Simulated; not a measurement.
# Li4GeN2 at 2 levels of theory: results, times and hardware

The system is a crystal of composition Li4GeN2. A run at the r²SCAN level (7 atoms, 10×10×6 k mesh) finished in 30 s, on 1 thread of an Intel Xeon 6975P-C (Granite Rapids).

Cell: 7 atoms, space group Cm, edges of 5.514, 5.514 and 5.389 Å, angles of 113.3°, 113.3° and 34.1°, 11.94 Å³ per atom. Single points, run with an electronic-structure code. Settings: a 10×10×6 k mesh; no spin polarisation. Each one ran with 1 thread of an Intel Xeon 6975P-C (Granite Rapids).

| Method | Basis | Gap (eV) | Pressure (GPa) | Largest force (eV/Å) | Wall time | Notes |
| --- | --- | --- | --- | --- | --- | --- |
| PBE | PAW, 420 eV | 1.19 | – | – | 26 s | started from an earlier run; also bands on a path |
| r²SCAN | PAW, 500 eV | 1.49 | −2.0 | 0.365 | 30 s | also forces and stress |

No cost ratio is given, since the runs differ in settings.

The r²SCAN run was launched with `dft run input.yaml --threads 1 --pin off --max-ram 2560MiB --backend cpu --events-out ev --progress --plain --runs-dir out`.

Times are wall-clock times, each measured once on a shared host, where other jobs can slow it. The program was a development build of December 2026, and later builds may differ in speed. Gaps are read on the k mesh, which can miss the band edges. The results hold for the settings shown, and need not be converged.
